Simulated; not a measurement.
# C2H7BGeSi at 3 levels of theory: results, times and hardware

C2H7BGeSi (SMILES B[SiH]([GeH3])C#C) has 12 atoms, and is taken here as neutral and with spin multiplicity 1. A run at the CCSD(T)/def2-SVP level (127 basis functions) finished in 35 s, on 2 threads of an Intel Xeon at 2.5 GHz (Skylake/Cascade Lake). Every run below took under a minute.

Neighbour distances include: Ge–Si 2.41 Å, Si–C 1.83 Å, B–Si 1.99 Å, C–C 1.22 Å. Single points, computed with an electronic-structure code. Each one ran with 2 threads of an Intel Xeon at 2.5 GHz (Skylake/Cascade Lake).
- MP2 (def2-TZVPP, 281 functions; 17 frozen orbitals): 27 s; energy −2469.53672 hartree, correlation energy −0.78476 hartree
- CCSD(T) (def2-SVP, 127 functions; 17 frozen orbitals): 35 s; energy −2469.01239 hartree, correlation energy −0.74271 hartree

No cost ratio is given, since the runs differ in settings.

Another geometry was used too. Neighbour distances include: Ge–Si 2.38 Å, Si–C 1.86 Å, B–Si 1.94 Å, C–C 1.20 Å. Single point, computed with an electronic-structure code. Settings: def2-SVP (127 functions); no search from other starts. r²SCAN-D4 took 9.4 s on 2 threads of an Intel Xeon at 2.5 GHz (Skylake/Cascade Lake). Result: energy −2471.12339 hartree, HOMO–LUMO gap 3.45 eV.

The CCSD(T)/def2-SVP run was launched with `dft run input.yaml --threads 2 --pin off --max-ram 5220MiB --events-out events.jsonl --progress --plain --runs-dir runs`.

Each time is the wall time of a single run on a host shared with other jobs, which makes it rough. The program was a development build of December 2026, and later builds may differ in speed. Unless noted, its times include a search for a lower state from other starts. Results belong to these settings; their convergence is not shown here.
